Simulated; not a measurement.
# Timings for C2H7Cl: PBE, CCSD(T) and more

C2H7Cl (SMILES CC.Cl) has 10 atoms, and is taken here as neutral and with spin multiplicity 1. A run at the CCSD(T)/def2-TZVPPD level (244 basis functions) needed 44 s, on 4 threads of an Intel Xeon Platinum 8488C (Sapphire Rapids).

Neighbour distances: C–C 1.52 Å, Cl–H 1.28 Å, C–H 1.09 Å. No bond of normal length joins HCl and C2H6, which come within 2.21 Å. Single points, computed with an electronic-structure code. Each run used 4 threads of an Intel Xeon Platinum 8488C (Sapphire Rapids).

| Method | Basis | Energy (hartree) | Correlation energy (hartree) | HOMO–LUMO gap (eV) | Wall time | Notes |
| --- | --- | --- | --- | --- | --- | --- |
| BLYP-D4 | def2-TZVPPD (244 functions) | −540.62666 | – | – | 1.5 s |  |
| PBE-D4 | def2-TZVPPD (244 functions) | −540.36766 | – | – | 1.7 s |  |
| B97M-V | def2-TZVPPD (244 functions) | −540.55824 | – | – | 4.1 s |  |
| r²SCAN-D4 | def2-TZVPPD (244 functions) | −540.59033 | – | – | 2.1 s |  |
| HF | STO-3G (26 functions) | −533.43941 | – | – | 0.10 s |  |
| B3LYP-D4 | def2-TZVPPD (244 functions) | −540.71082 | – | – | 1.7 s |  |
| PBE0-D4 | def2-TZVPPD (244 functions) | −540.42371 | – | 9.39 | 1.6 s |  |
| ωB97M-V | def2-TZVPPD (244 functions) | −540.58860 | – | – | 5.0 s |  |
| B2PLYP | def2-TZVPPD (244 functions) | −540.46423 | – | – | 4.3 s | 7 frozen orbitals |
| MP2 | def2-QZVPPD (436 functions) | −539.99658 | −0.61970 | – | 17 s | 7 frozen orbitals |
| CCSD(T) | def2-TZVPPD (244 functions) | −540.01328 | −0.65273 | – | 44 s | 7 frozen orbitals |

At the same numerical settings on the same kind of machine, ωB97M-V/def2-TZVPPD took about 3.0 times as long as PBE-D4/def2-TZVPPD, B2PLYP/def2-TZVPPD about 2.6 times and CCSD(T)/def2-TZVPPD about 27 times. No ratio to PBE-D4/def2-TZVPPD is drawn for MP2/def2-QZVPPD, since the runs differ in settings.

The CCSD(T)/def2-TZVPPD run was launched with `dft run in.yaml --threads 4 --pin off --events-out ev --progress --plain --max-ram 9574MiB`.

Times are wall-clock times, each measured once on a shared host, where other jobs can slow it. The times of the program are those of a development build of December 2026. Unless noted, its times include a search for a lower state from other starts. Results belong to these settings; their convergence is not shown here.
